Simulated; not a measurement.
# The cost of calculations on C2H3Be

C2H3Be has 6 atoms, and is taken here as neutral and with spin multiplicity 2. A run at the CCSD(T)/def2-TZVP level (99 basis functions) took 16 s, on 1 thread of an Arm Neoverse V2.

Neighbour distances: C–C 1.28 Å, Be–C 1.76 Å, C–H 1.07 Å, Be–H 1.28 Å. Single points, run with an electronic-structure code. Settings: unrestricted. Each run used 1 thread of an Arm Neoverse V2.
- r²SCAN-D4 (def2-SVP, 52 functions; no search from other starts): 1.8 s; energy −92.51194 hartree
- HF (STO-3G, 18 functions): 0.10 s; energy −90.86263 hartree

No ratio is drawn from the two times, since the runs differ in settings.

Another geometry was used too. Neighbour distances: C–C 1.28 Å, Be–C 1.77 Å, C–H 1.09 Å, Be–H 1.34 Å. Single point, computed with an electronic-structure code. Settings: def2-TZVP (99 functions); unrestricted. CCSD(T) (2 frozen orbitals) took 16 s on 1 thread of an Arm Neoverse V2. Result: energy −92.46583 hartree, correlation energy −0.41858 hartree.

The CCSD(T)/def2-TZVP run was launched with `dft run input.yaml --threads 1 --pin off --max-ram 2610MiB --events-out events.jsonl --progress --plain --runs-dir runs`.

Times are wall-clock times, each measured once on a host shared with other jobs, which makes it rough. The program was a development build of December 2026, and later builds may differ in speed. Unless noted, its times include a search for a lower state from other starts. The results hold for the settings shown, and need not be converged.
